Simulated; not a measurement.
# What PBE and CCSD(T) cost for CH9FSi3

CH9FSi3 (SMILES FC([SiH3])[SiH2][SiH3]) has 14 atoms, and is taken here as neutral and with spin multiplicity 1. A run at the CCSD(T)/def2-TZVPP level (314 basis functions) took 5.5 s, on one NVIDIA H100 GPU and 2 threads of an AMD EPYC 7R13 (Zen 3). Every run below took under ten seconds.

Neighbour distances include: Si–Si 2.34 Å, Si–C 1.89 to 1.90 Å, C–F 1.41 Å, Si–H 1.48 to 1.49 Å. Single points, run with an electronic-structure code. Hardware for each run: one NVIDIA H100 GPU and 2 threads of an AMD EPYC 7R13 (Zen 3).

| Method | Basis | Energy (hartree) | Correlation energy (hartree) | HOMO–LUMO gap (eV) | Dipole (D) | Wall time | Notes |
| --- | --- | --- | --- | --- | --- | --- | --- |
| PBE-D4 | def2-TZVPP (314 functions) | −1011.29362 | – | 5.84 | 1.17 | 3.7 s | also forces |
| r²SCAN-D4 | def2-TZVPP (314 functions) | −1011.75080 | – | 6.41 | 1.24 | 3.6 s | also forces |
| PBE0-D4 | def2-TZVPP (314 functions) | −1011.39079 | – | 8.00 | – | 2.1 s |  |
| ωB97M-V | def2-TZVPP (314 functions) | −1011.76530 | – | 11.74 | 1.31 | 3.2 s | also forces |
| ωB97X-V | def2-TZVPP (314 functions) | −1011.71991 | – | 12.28 | – | 2.7 s |  |
| B2PLYP | def2-TZVPP (314 functions) | −1011.43431 | – | – | – | 3.9 s | 17 frozen orbitals |
| MP2 | def2-QZVPP (594 functions) | −1010.30567 | −0.86441 | – | – | 3.9 s | 17 frozen orbitals |
| CCSD(T) | def2-TZVPP (314 functions) | −1010.31378 | −0.90561 | – | – | 5.5 s | 17 frozen orbitals |

No ratio to PBE-D4/def2-TZVPP is drawn for the higher levels, because of different settings or a GPU on a shared host. A busy host probably lengthened several of these runs.

The CCSD(T)/def2-TZVPP run was launched with `dft run in.yaml --threads 2 --pin off --events-out ev --progress --plain --max-ram 22528MiB --backend cuda --devices 0, --max-vram 18GiB`.

Each time is the wall time of a single run on a shared host, where other jobs can slow it. Other jobs may have used the GPU too. The program was a development build of December 2026, and later builds may differ in speed. Unless noted, its times include a search for a lower state from other starts. Results belong to these settings; their convergence is not shown here.
